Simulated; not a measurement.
# Ge3F8: results and run times by method

Ge3F8 has 11 atoms, and is taken here with a charge of −1 and with spin multiplicity 2. A run at the PBE0-D4/def2-TZVP level (392 basis functions) finished in 27 s, on 4 threads of an Intel Xeon Platinum 8488C (Sapphire Rapids). Every run below took under a minute.

Neighbour distances: Ge–F 1.72 to 2.11 Å. No bond of normal length joins Ge2F4 and GeF4, which come within 2.33 Å. Single points, run with an electronic-structure code. Settings: def2-TZVP (392 functions); unrestricted; no search from other starts. Each run used 4 threads of an Intel Xeon Platinum 8488C (Sapphire Rapids).
- PBE-D4 (started from an earlier run): 9.0 s; energy −7028.84469 hartree
- r²SCAN-D4 (started from an earlier run): 17 s; energy −7030.16899 hartree
- PBE0-D4: 27 s; energy −7028.96119 hartree

No ratio to PBE-D4 is drawn for r²SCAN-D4 or PBE0-D4, because of different settings or a start from an earlier run. The highest filled level lies above zero in at least one run, where the extra charge is then held only by the finite basis.

The PBE0-D4 run was launched with `dft run in.yaml --threads 4 --pin off --events-out ev --progress --plain --max-ram 6963MiB`.

Times are wall-clock times, each measured once on a host shared with other jobs, which makes it rough. The times of the program are those of a development build of December 2026. The results hold for the settings shown, and need not be converged.
